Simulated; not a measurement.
# How long does r²SCAN take for C3H5Cl2?

C3H5Cl2 (SMILES Cl[CH+]CCCl) has 10 atoms, and is taken here with a charge of +1 and with spin multiplicity 1. A run at the r²SCAN-D4/def2-SVP level (103 basis functions) took 1.9 s, on 2 threads of an Arm Neoverse V1. Every run below took under ten seconds.

Neighbour distances: C–Cl 1.62 to 1.79 Å, C–C 1.44 to 1.54 Å, C–H 1.09 to 1.11 Å. Single points, run with an electronic-structure code. Each run used 2 threads of an Arm Neoverse V1.

| Method | Basis | Energy (hartree) | Wall time | Notes |
| --- | --- | --- | --- | --- |
| r²SCAN-D4 | def2-SVP (103 functions) | −1036.87631 | 1.9 s | no search from other starts |
| HF | STO-3G (38 functions) | −1023.96976 | 0.16 s |  |

No ratio is drawn from the two times, since the runs differ in settings.

The r²SCAN-D4/def2-SVP run was launched with `dft run input.yaml --threads 2 --pin off --max-ram 4350MiB --events-out events.jsonl --progress --plain --runs-dir runs`.

Times are wall-clock times, each measured once on a shared host, where other jobs can slow it. The times of the program are those of a development build of December 2026. Unless noted, its times include a search for a lower state from other starts. The results hold for the settings shown, and need not be converged.
